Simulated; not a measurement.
# What PBE and r²SCAN cost for Cd2Te

The system is a crystal of composition Cd2Te. A run at the r²SCAN level (6 atoms, 6×6×8 k mesh) finished in 99 s, on 1 thread of an Intel Xeon at 2.7 GHz. Every run below took under five minutes.

Cell: 6 atoms, space group Pnnm, edges of 6.139, 7.230 and 4.467 Å, angles of 90°, 33.04 Å³ per atom. Single points with forces and stress, run with an electronic-structure code. Settings: a 6×6×8 k mesh; no spin polarisation. Each one ran with 1 thread of an Intel Xeon at 2.7 GHz.

| Method | Basis | Gap (eV) | Pressure (GPa) | Largest force (eV/Å) | Wall time | Notes |
| --- | --- | --- | --- | --- | --- | --- |
| PBE | PAW, 420 eV | none | 0.0 | 0.005 | 3.3 min | also bands on a path, DOS, Bader charges, populations and fields on a grid |
| r²SCAN | PAW, 500 eV | none | −1.1 | 0.156 | 99 s |  |

No ratio is drawn from the two times, since the runs differ in settings.

The r²SCAN run was launched with `dft run input.yaml --threads 1 --pin off --max-ram 2560MiB --backend cpu --events-out ev --progress --plain --runs-dir out`.

Times are wall-clock times, each measured once on a shared host, where other jobs can slow it. The times of the program are those of a development build of December 2026. The results hold for the settings shown, and need not be converged.
